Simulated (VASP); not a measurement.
# Ba3Sm: results and run times by method

The system is a crystal of composition Ba3Sm. A run at the r²SCAN level (4 atoms, 4×4×4 k mesh) needed 57 min in VASP, with 1 MPI rank on an AMD EPYC (Zen 3).

Cell: 4 atoms, space group Pm-3m, edges of 5.966 Å, angles of 90°, 53.08 Å³ per atom. Single points, run with VASP 6.6.1.
- PBE (plane waves to 600 eV with PAW (Ba_sv, Sm); 5×5×5 mesh; no spin polarisation): 2.1 min with 1 MPI rank on an AMD EPYC (Zen 5); no gap, pressure 0.4 GPa
- PBEsol (plane waves to 600 eV with PAW (Ba_sv, Sm); 4×4×4 mesh; spin-polarised; also populations and fields on a grid): 13 min with 1 MPI rank on an Intel Xeon; no gap, pressure −0.1 GPa, net moment 7.12 μB
- r²SCAN (plane waves to 800 eV with PAW (Ba_sv, Sm); 4×4×4 mesh; spin-polarised; also populations): 57 min with 1 MPI rank on an AMD EPYC (Zen 3); no gap, pressure 1.4 GPa, net moment 6.71 μB

No ratio to PBE is drawn for r²SCAN, since the runs differ in hardware and settings. The time of r²SCAN includes a first step with PBE, which took 21 min.

The starting cell is the same as above. Relaxation of cell and atoms, run with VASP 6.6.1. Further output: populations. Settings: plane waves to 800 eV with PAW (Ba_sv, Sm); a 5×5×5 k mesh; spin-polarised. r²SCAN-D4 took 3.0 h with 4 MPI ranks on an Intel Xeon Platinum 8559C (Emerald Rapids). Result: relaxed volume 59.75 Å³/atom, no gap, net moment 6.37 μB.

The time of r²SCAN-D4 includes a first relaxation with PBE, which took 88 min.

Each step of the r²SCAN run was launched with `mpirun -np 1 vasp_std > vasp.out`.

Each time is the wall time of a single run on a host shared with other jobs, which makes it rough. Some runs may not have reached the lowest state. The results hold for the settings shown, and need not be converged.
